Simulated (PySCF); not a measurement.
# The cost of calculations on C11H18O10

C11H18O10 (SMILES COCCOC(=O)OCCOC(=O)OCCOC(=O)OC) has 39 atoms, and is taken here as neutral and with spin multiplicity 1. A run at the PBE0/6-31G* level (330 basis functions) needed 86 s in PySCF, on 1 thread of an Arm Neoverse V1. Every run below took under five minutes.

Neighbour distances: C–O 1.20 to 1.43 Å, C–C 1.53 to 1.54 Å, C–H 1.09 to 1.10 Å. Single point, run with PySCF 2.14.0 (with in-house routines). Settings: 6-31G* (330 functions); density fitting. PBE0 took 86 s on 1 thread of an Arm Neoverse V1. Result: energy −1180.96296 hartree, HOMO–LUMO gap 8.26 eV, dipole 1.40 D.

The geometry is the same as above. NMR calculation, computed with PySCF 2.14.0 (with in-house routines). Settings: 6-31G* (330 functions); density fitting. KT3 took 3.5 min on 1 thread of an Arm Neoverse V1. Result: mean C shielding 109.8 ppm, mean H shielding 28.42 ppm, HOMO–LUMO gap 5.80 eV.

Each time is the wall time of a single run on a shared host, where other jobs can slow it. The results hold for the settings shown, and need not be converged.
